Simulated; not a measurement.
# Timings for CH3Si2: PBE0, CCSD(T) and more

CH3Si2 (SMILES C1=[Si-][SiH2]1) has 6 atoms, and is taken here with a charge of −1 and with spin multiplicity 1. A run at the CCSD(T)/def2-SVPD level (92 basis functions) took 3.9 s, on 1 thread of an Intel Xeon 6975P-C (Granite Rapids).

Neighbour distances: Si–Si 2.33 Å, Si–C 1.78 to 1.83 Å, Si–H 1.52 Å, C–H 1.10 Å. Single points, computed with an electronic-structure code. Each one ran with 1 thread of an Intel Xeon 6975P-C (Granite Rapids).

| Method | Basis | Energy (hartree) | Correlation energy (hartree) | HOMO–LUMO gap (eV) | Wall time | Notes |
| --- | --- | --- | --- | --- | --- | --- |
| PBE0 | def2-TZVPD (150 functions) | −618.59716 | – | 4.18 | 2.6 s | also forces |
| MP2 | def2-TZVPPD (184 functions) | −617.85322 | −0.41552 | – | 4.2 s | 11 frozen orbitals |
| CCSD(T) | def2-SVPD (92 functions) | −617.60146 | −0.40748 | – | 3.9 s | 11 frozen orbitals |

No ratio to PBE0/def2-TZVPD is drawn for MP2/def2-TZVPPD or CCSD(T)/def2-SVPD, since the runs differ in settings.

The CCSD(T)/def2-SVPD run was launched with `dft run input.yaml --threads 1 --pin off --max-ram 2610MiB --events-out events.jsonl --progress --plain --runs-dir runs`.

Times are wall-clock times, each measured once on a shared host, where other jobs can slow it. The times of the program are those of a development build of December 2026. Unless noted, its times include a search for a lower state from other starts. Results belong to these settings; their convergence is not shown here.
